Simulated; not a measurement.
What PBE and CCSD(T) cost for SiN2H7F

SiN2H7F has 11 atoms, and is taken here as neutral and with spin multiplicity 1. A run at the CCSD(T)/def2-TZVPP level (233 basis functions) finished in 91 s, on 4 threads of an Arm Neoverse V1.

Neighbour distances: Si–N 1.70 to 1.75 Å, Si–H 1.49 Å, F–H 0.96 Å, N–H 1.00 to 1.01 Å. No bond of normal length joins SiN2H6 and HF, which come within 1.67 Å. The geometry need not be a minimum. Single points, computed with an electronic-structure code. Each run used 4 threads of an Arm Neoverse V1.

Method     Basis                       Energy (hartree)  Correlation energy (hartree)  HOMO–LUMO gap (eV)  Wall time  Notes
BLYP-D4    def2-TZVPP (233 functions)  −503.19132        –                             –                   1.6 s
PBE-D4     def2-TZVPP (233 functions)  −502.85129        –                             –                   1.5 s
B97M-V     def2-TZVPP (233 functions)  −503.10017        –                             –                   6.0 s
r²SCAN-D4  def2-TZVPP (233 functions)  −503.10393        –                             –                   2.9 s
HF         STO-3G (31 functions)       −495.17463        –                             –                   0.10 s
B3LYP-D4   def2-TZVPP (233 functions)  −503.27551        –                             –                   2.0 s
PBE0-D4    def2-TZVPP (233 functions)  −502.88976        –                             8.09                2.1 s
ωB97M-V    def2-TZVPP (233 functions)  −503.13190        –                             –                   5.5 s
B2PLYP     def2-TZVPP (233 functions)  −502.97191        –                             –                   3.8 s      8 frozen orbitals
MP2        def2-QZVPP (451 functions)  −502.45401        −0.90829                      –                   15 s       8 frozen orbitals
RPA@PBE    def2-TZVPP (233 functions)  −502.83054        −1.35308                      –                   3.8 s      8 frozen orbitals
CCSD(T)    def2-TZVPP (233 functions)  −502.42793        −0.90193                      –                   91 s       8 frozen orbitals

With matching settings and hardware, B2PLYP/def2-TZVPP took about 2.5 times as long as PBE-D4/def2-TZVPP, RPA@PBE/def2-TZVPP about 2.5 times and CCSD(T)/def2-TZVPP about 60 times. No ratio to PBE-D4/def2-TZVPP is drawn for MP2/def2-QZVPP, since the runs differ in settings.

The CCSD(T)/def2-TZVPP run was launched with:
    dft run in.yaml --threads 4 --pin off --events-out ev --progress --plain --max-ram 9574MiB

Times are wall-clock times, each measured once on a host shared with other jobs, which makes it rough. The program was a development build of December 2026, and later builds may differ in speed. Unless noted, its times include a search for a lower state from other starts. Results belong to these settings; their convergence is not shown here.
